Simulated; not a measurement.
# How long does r²SCAN take for SnPNH3?

SnPNH3 (SMILES N[P]=[SnH]) has 6 atoms, and is taken here as neutral and with spin multiplicity 2. A run at the r²SCAN-D4/def2-SVP level (73 basis functions) took 5.4 s, on 1 thread of an Arm Neoverse V2. Every run below took under ten seconds.

Neighbour distances: Sn–P 2.51 Å, P–N 1.68 Å, Sn–H 1.79 Å, N–H 1.01 Å. Single points, run with an electronic-structure code. Settings: unrestricted. Each one ran with 1 thread of an Arm Neoverse V2.

| Method | Basis | Energy (hartree) | Wall time | Notes |
| --- | --- | --- | --- | --- |
| r²SCAN-D4 | def2-SVP (73 functions) | −612.05139 | 5.4 s | no search from other starts; core potential |
| HF | STO-3G (44 functions) | −6355.62663 | 3.9 s |  |

No ratio is drawn from the two times, since the runs differ in settings. ⟨S²⟩ of the unrestricted determinant reaches 1.05, against 0.75 for a pure spin state.

The r²SCAN-D4/def2-SVP run was launched with `dft run input.yaml --threads 1 --pin off --max-ram 2610MiB --events-out events.jsonl --progress --plain --runs-dir runs`.

Times are wall-clock times, each measured once on a shared host, where other jobs can slow it. The program was a development build of December 2026, and later builds may differ in speed. Unless noted, its times include a search for a lower state from other starts. The results hold for the settings shown, and need not be converged.
